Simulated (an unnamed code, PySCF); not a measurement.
# Timings for C3H9NSi: PBE, CCSD(T) and more

C3H9NSi (SMILES CC(C)=N[SiH3]) has 14 atoms, and is taken here as neutral and with spin multiplicity 1. A run at the CCSD(T)/def2-TZVPP level (292 basis functions) took 4.3 min in the unnamed code, on 4 threads of an Arm Neoverse V1.

Neighbour distances include: Si–N 1.73 Å, C–N 1.27 Å, C–C 1.50 to 1.51 Å, Si–H 1.48 to 1.49 Å. Single points, computed with the unnamed code. Hardware for each run: 4 threads of an Arm Neoverse V1.

| Method | Basis | Energy (hartree) | Correlation energy (hartree) | HOMO–LUMO gap (eV) | Dipole (D) | Wall time | Notes |
| --- | --- | --- | --- | --- | --- | --- | --- |
| PBE-D4 | def2-TZVPP (292 functions) | −463.67485 | – | 3.80 | 2.31 | 3.3 s | also forces |
| r²SCAN-D4 | def2-TZVPP (292 functions) | −463.92348 | – | 4.28 | 2.41 | 6.0 s | also forces |
| PBE0-D4 | def2-TZVPP (292 functions) | −463.72573 | – | 6.22 | – | 4.0 s |  |
| ωB97M-V | def2-TZVPP (292 functions) | −463.94027 | – | 10.68 | 2.40 | 15 s | also forces |
| ωB97X-V | def2-TZVPP (292 functions) | −463.95802 | – | 10.88 | – | 10 s |  |
| B2PLYP | def2-TZVPP (292 functions) | −463.77575 | – | – | – | 7.5 s | 9 frozen orbitals |
| MP2 | def2-QZVPP (568 functions) | −463.21915 | −0.89407 | – | – | 33 s | 9 frozen orbitals |
| CCSD(T) | def2-TZVPP (292 functions) | −463.23676 | −0.92912 | – | – | 4.3 min | 9 frozen orbitals |

At the same numerical settings on the same kind of machine, r²SCAN-D4/def2-TZVPP took about 1.8 times as long as PBE-D4/def2-TZVPP, and ωB97M-V/def2-TZVPP about 4.4 times. No ratio to PBE-D4/def2-TZVPP is drawn for the other higher levels, since the runs differ in settings.

Another geometry was used too. Neighbour distances include: Si–N 1.74 Å, C–N 1.27 Å, C–C 1.51 Å, Si–H 1.49 to 1.51 Å. NMR calculations, run with PySCF 2.14.0 (with in-house routines). Settings: pcSseg-1 (137 functions); density fitting. Each run used 1 thread of an Arm Neoverse V1.

| Method | Mean C shielding (ppm) | Mean H shielding (ppm) | HOMO–LUMO gap (eV) |
| --- | --- | --- | --- |
| PBE | 98.3 | 28.14 | 3.87 |
| B3LYP | 96.5 | 28.43 | 5.85 |

The CCSD(T)/def2-TZVPP run was launched with `dft run in.yaml --threads 4 --pin off --events-out ev --progress --plain --max-ram 10444MiB`.

Each time is the wall time of a single run on a host shared with other jobs, which makes it rough. The times of the unnamed code are those of a development build of December 2026. Unless noted, its times include a search for a lower state from other starts. The results hold for the settings shown, and need not be converged.
